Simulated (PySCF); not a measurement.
# How long does CAM-B3LYP take for CH4OYb?

CH4OYb has 7 atoms, and is taken here with a charge of +3 and with spin multiplicity 1. A run at the CAM-B3LYP level (81 basis functions) finished in 3.8 s in PySCF, on 2 threads of an Intel Xeon 6975P-C (Granite Rapids), building on an earlier run. Every run below took under ten seconds.

Neighbour distances include: Yb–O 2.04 Å, C–O 1.65 Å, Yb–H 2.72 Å, O–H 0.99 Å. Single points with forces, computed with PySCF 2.14.0. Settings: Yb lcecp-1-SVP with ECP59, O def2-SVP, H def2-SVP, C def2-SVP (81 functions); density fitting; 13 f electrons in the core, outside the multiplicity; started from an earlier run. Each one ran with 2 threads of an Intel Xeon 6975P-C (Granite Rapids).

| Method | Energy (hartree) | HOMO–LUMO gap (eV) | Wall time |
| --- | --- | --- | --- |
| BLYP | −153.64964 | 2.86 | 3.5 s |
| revPBE | −153.71195 | 3.06 | 3.4 s |
| TPSS | −153.73742 | 3.48 | 4.9 s |
| CAM-B3LYP | −153.62904 | 7.57 | 3.8 s |

No ratio to BLYP is drawn for TPSS or CAM-B3LYP, because of a start from an earlier run.

The CAM-B3LYP run was launched with `OMP_NUM_THREADS=2 python run.py`.

Each time is the wall time of a single run on a host shared with other jobs, which makes it rough. Results belong to these settings; their convergence is not shown here.
